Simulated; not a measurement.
# What r²SCAN and CCSD(T) cost for C7H7FO

C7H7FO (SMILES C#CC(C(=C)O)=C(C)F) has 16 atoms, and is taken here as neutral and with spin multiplicity 1. A run at the CCSD(T)/def2-SVP level (161 basis functions) finished in 2.7 min, on 2 threads of an Arm Neoverse V1. Every run below took under five minutes.

Neighbour distances include: C–F 1.35 Å, C–O 1.35 Å, C–C 1.21 to 1.49 Å, O–H 0.96 Å. Single points, computed with an electronic-structure code. Each one ran with 2 threads of an Arm Neoverse V1.
- MP2 (def2-TZVPP, 377 functions; 9 frozen orbitals): 32 s; energy −445.11116 hartree, correlation energy −1.59336 hartree
- CCSD(T) (def2-SVP, 161 functions; 9 frozen orbitals): 2.7 min; energy −444.39015 hartree, correlation energy −1.38801 hartree

No cost ratio is given, since the runs differ in settings.

Another geometry was used too. Neighbour distances include: C–F 1.37 Å, C–O 1.36 Å, C–C 1.20 to 1.49 Å, O–H 0.96 Å. Single point, computed with an electronic-structure code. Settings: def2-SVP (161 functions); no search from other starts. r²SCAN-D4 took 5.1 s on 2 threads of an Arm Neoverse V1. Result: energy −445.34066 hartree, HOMO–LUMO gap 3.49 eV.

The CCSD(T)/def2-SVP run was launched with `dft run input.yaml --threads 2 --pin off --max-ram 5220MiB --events-out events.jsonl --progress --plain --runs-dir runs`.

Each time is the wall time of a single run on a host shared with other jobs, which makes it rough. The times of the program are those of a development build of December 2026. Unless noted, its times include a search for a lower state from other starts. Results belong to these settings; their convergence is not shown here.
